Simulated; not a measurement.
# NaSi11N15 at 3 levels of theory: results, times and hardware

The system is a supercell of composition NaSi11N15 with a charge of −1 per cell. A run at the HSE06 level (27 atoms, 1×1×1 shifted k mesh) needed 27 s, on 8 threads of an Arm Neoverse V1, building on an earlier run. Every run below took under a minute.

Cell: 27 atoms, edges of 7.663, 7.663 and 5.852 Å, angles of 90°, 90° and 120°, 11.02 Å³ per atom. Single points with forces, run with an electronic-structure code. Settings: a 1×1×1 shifted k mesh; spin-polarised; total moment held. Each one ran with 8 threads of an Arm Neoverse V1.

| Method | Basis | Gap (eV) | Largest force (eV/Å) | Net moment (μB) | Wall time | Notes |
| --- | --- | --- | --- | --- | --- | --- |
| PBE | PAW (an earlier set), 550 eV | 0.61 | 0.017 | 1.00 | 4.1 s |  |
| r²SCAN | PAW (an earlier set), 500 eV | 0.89 | 0.349 | 1.00 | 7.3 s |  |
| HSE06 | PAW (an earlier set), 420 eV | 1.71 | 0.515 | 1.00 | 27 s | started from an earlier run; also populations, field gradients and analysis of states |

No ratio to PBE is drawn for r²SCAN or HSE06, since the runs differ in settings. At one k point in this cell, the results of HSE06 may be off.

The HSE06 run was launched with `dft run input.yaml --threads 8 --pin off --max-ram 19783MiB --backend cpu --events-out ev --progress --plain --runs-dir out`.

Each time is the wall time of a single run on a host shared with other jobs, which makes it rough. The program was a development build of December 2026, and later builds may differ in speed. With spin, its times can include a search for a lower state. Gaps lie between the cell's highest filled and lowest empty level on the k mesh. The 1×1×1 mesh is coarse, and a denser one would cost more. Results belong to these settings; their convergence is not shown here.
